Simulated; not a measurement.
# Timings for Au2I: PBE, CCSD(T) and more

Au2I has 3 atoms, and is taken here as neutral and with spin multiplicity 2. A run at the CCSD(T)/def2-SVP level (90 basis functions) needed 20 s, on 4 threads of an Arm Neoverse V2, building on an earlier run.

Neighbour distances: Au–Au 2.57 Å, Au–I 2.53 Å. Single points, run with an electronic-structure code. Settings: unrestricted; no search from other starts; core potential; started from an earlier run. Each run used 4 threads of an Arm Neoverse V2.

| Method | Basis | Energy (hartree) | Correlation energy (hartree) | Wall time | Notes |
| --- | --- | --- | --- | --- | --- |
| PBE-D4 | def2-TZVP (130 functions) | −569.30686 | – | 2.8 s |  |
| revPBE-D4 | def2-TZVP (130 functions) | −569.45134 | – | 2.8 s |  |
| r²SCAN-D4 | def2-TZVP (130 functions) | −569.46074 | – | 6.0 s |  |
| B3LYP-D4 | def2-TZVP (130 functions) | −569.42653 | – | 3.9 s |  |
| HSE06-D4 | def2-TZVP (130 functions) | −569.22796 | – | 3.6 s |  |
| PBE0-D4 | def2-TZVP (130 functions) | −569.22963 | – | 3.6 s |  |
| MP2 | def2-TZVP (130 functions) | −567.62313 | −1.33143 | 2.5 s | 4 frozen orbitals |
| RPA@PBE | def2-TZVP (130 functions) | −567.91584 | −1.70111 | 5.5 s | 4 frozen orbitals |
| CCSD(T) | def2-SVP (90 functions) | −567.06942 | −0.80202 | 20 s | 4 frozen orbitals |

No ratio to PBE-D4/def2-TZVP is drawn for the higher levels, because of different settings or a start from an earlier run.

The CCSD(T)/def2-SVP run was launched with `dft run in.yaml --threads 4 --pin off --events-out ev --progress --plain --max-ram 3916MiB`.

Times are wall-clock times, each measured once on a host shared with other jobs, which makes it rough. The times of the program are those of a development build of December 2026. Results belong to these settings; their convergence is not shown here.
